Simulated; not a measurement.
# What PBE and HSE06 cost for Ga20As20H2S

The system is a slab of composition Ga20As20H2S. A run at the HSE06-D3(BJ) level (43 atoms, 3×2×1 k mesh) finished in 86 s, on one NVIDIA H100 GPU and 2 threads of an AMD EPYC 7R13 (Zen 3). Every run below took under five minutes.

Cell: 43 atoms, edges of 7.995, 11.306 and 23.495 Å, angles of 90°. Single points, computed with an electronic-structure code. Settings: a 3×2×1 k mesh; no spin polarisation. Each one ran with one NVIDIA H100 GPU and 2 threads of an AMD EPYC 7R13 (Zen 3).
- PBE (plane waves to 420 eV with PAW; also forces): 7.1 s; gap 0.27 eV, largest force 1.460 eV/Å
- RPBE (plane waves to 420 eV with PAW; also forces): 6.7 s; gap 0.34 eV, largest force 1.603 eV/Å
- r²SCAN (plane waves to 500 eV with PAW; also forces): 11 s; gap 0.51 eV, largest force 1.577 eV/Å
- HSE06-D3(BJ) (plane waves to 420 eV with PAW): 86 s; gap 0.88 eV

No ratio to PBE is drawn for r²SCAN or HSE06-D3(BJ), since the runs differ in settings. The gap is 0.61 eV wider with HSE06-D3(BJ) than with PBE. The forces show that the atoms are well away from equilibrium.

Each time is the wall time of a single run on a shared host, where other jobs can slow it. Other jobs may have used the GPU too. The times of the program are those of a development build of December 2026. Gaps lie between the cell's highest filled and lowest empty level on the k mesh. The results hold for the settings shown, and need not be converged.
